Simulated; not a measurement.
# The cost of calculations on GeH2S2

GeH2S2 (SMILES [SH][Ge][SH]) has 5 atoms, and is taken here as neutral and with spin multiplicity 3, which need not be its ground state. A run at the PBE0/def2-TZVPD level (164 basis functions) needed 7.2 s, on 2 threads of an Intel Xeon 6975P-C (Granite Rapids). Every run below took under ten seconds.

Neighbour distances: Ge–S 2.25 Å, S–H 1.35 Å. Single point, computed with an electronic-structure code. Settings: def2-TZVPD (164 functions); unrestricted. PBE0 took 7.2 s on 2 threads of an Intel Xeon 6975P-C (Granite Rapids). Result: energy −2874.02787 hartree.

Another geometry was used too. Neighbour distances: Ge–S 2.26 Å, S–H 1.33 Å. Single point, run with an electronic-structure code. Settings: def2-SVP (78 functions); unrestricted; no search from other starts. r²SCAN-D4 took 1.4 s on 2 threads of an Intel Xeon 6975P-C (Granite Rapids). Result: energy −2873.96865 hartree.

The PBE0/def2-TZVPD run was launched with `dft run input.yaml --threads 2 --pin off --max-ram 5220MiB --events-out events.jsonl --progress --plain --runs-dir runs`.

Each time is the wall time of a single run on a shared host, where other jobs can slow it. The program was a development build of December 2026, and later builds may differ in speed. Unless noted, its times include a search for a lower state from other starts. Results belong to these settings; their convergence is not shown here.
